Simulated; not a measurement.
# How long does r²SCAN take for Hg2SeS?

The system is a crystal of composition Hg2SeS. A run at the r²SCAN level (4 atoms, 8×8×8 k mesh) finished in 36 s, on 2 threads of an Arm Neoverse V2. Every run below took under a minute.

Cell: 4 atoms, space group R3m, edges of 7.429 Å, angles of 33.5°, 27.77 Å³ per atom. Single points with forces, stress and bands on a path, computed with an electronic-structure code. Settings: an 8×8×8 k mesh; no spin polarisation. Hardware for each run: 2 threads of an Arm Neoverse V2.

| Method | Basis | Gap (eV) | Pressure (GPa) | Largest force (eV/Å) | Wall time | Notes |
| --- | --- | --- | --- | --- | --- | --- |
| PBE | PAW, 420 eV | none | 1.7 | 0.010 | 16 s |  |
| r²SCAN | PAW, 500 eV | none | 0.0 | 0.005 | 36 s | also fields on a grid |

No cost ratio is given, since the runs differ in settings.

Starting cell: 4 atoms, space group R3m, edges of 7.511 Å, angles of 33.5°, 28.74 Å³ per atom. Relaxation of cell and atoms, run with an electronic-structure code. Settings: plane waves to 500 eV with PAW; a 6×6×6 k mesh; no spin polarisation. r²SCAN took 58 s on 2 threads of an Arm Neoverse V2. Result: relaxed volume 27.77 Å³/atom, no gap.

The r²SCAN (single point) run was launched with `dft run input.yaml --threads 2 --pin off --max-ram 2211MiB --backend cpu --events-out ev --progress --plain --runs-dir out`.

Times are wall-clock times, each measured once on a shared host, where other jobs can slow it. The times of the program are those of a development build of December 2026. Results belong to these settings; their convergence is not shown here.
